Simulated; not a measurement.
# How long does RPA@PBE take for Ag12Bi?

Ag12Bi has 13 atoms, and is taken here as neutral and with spin multiplicity 2. A run at the RPA@PBE/def2-SVP level (398 basis functions) needed 12 s, on one NVIDIA H100 GPU and 2 threads of an AMD EPYC 7R13 (Zen 3), building on an earlier run. Every run below took under a minute.

Neighbour distances: Ag–Bi 2.88 to 2.94 Å, Ag–Ag 2.73 to 2.82 Å. Single points, computed with an electronic-structure code. Settings: unrestricted; no search from other starts; core potential; started from an earlier run. Each run used one NVIDIA H100 GPU and 2 threads of an AMD EPYC 7R13 (Zen 3).

| Method | Basis | Energy (hartree) | Correlation energy (hartree) | Wall time | Notes |
| --- | --- | --- | --- | --- | --- |
| PBE-D4 | def2-SVP (398 functions) | −1978.82764 | – | 7.0 s |  |
| r²SCAN-D4 | def2-TZVP (530 functions) | −1979.78063 | – | 10 s | density fitting |
| HSE06-D4 | def2-TZVP (530 functions) | −1978.98152 | – | 11 s | density fitting |
| PBE0-D4 | def2-SVP (398 functions) | −1978.54012 | – | 10 s |  |
| MP2 | def2-SVP (398 functions) | −1971.36626 | −4.56948 | 7.5 s | 4 frozen orbitals |
| RPA@PBE | def2-SVP (398 functions) | −1972.52395 | −6.02666 | 12 s | 4 frozen orbitals |

No ratio to PBE-D4/def2-SVP is drawn for the higher levels, because of different settings or a start from an earlier run. ⟨S²⟩ of the unrestricted determinant reaches 1.43, against 0.75 for a pure spin state.

The RPA@PBE/def2-SVP run was launched with `dft run in.yaml --threads 2 --pin off --events-out ev --progress --plain --max-ram 22528MiB --backend cuda --devices 0, --max-vram 18GiB`.

Times are wall-clock times, each measured once on a host shared with other jobs, which makes it rough. Other jobs may have used the GPU too. The program was a development build of December 2026, and later builds may differ in speed. Results belong to these settings; their convergence is not shown here.
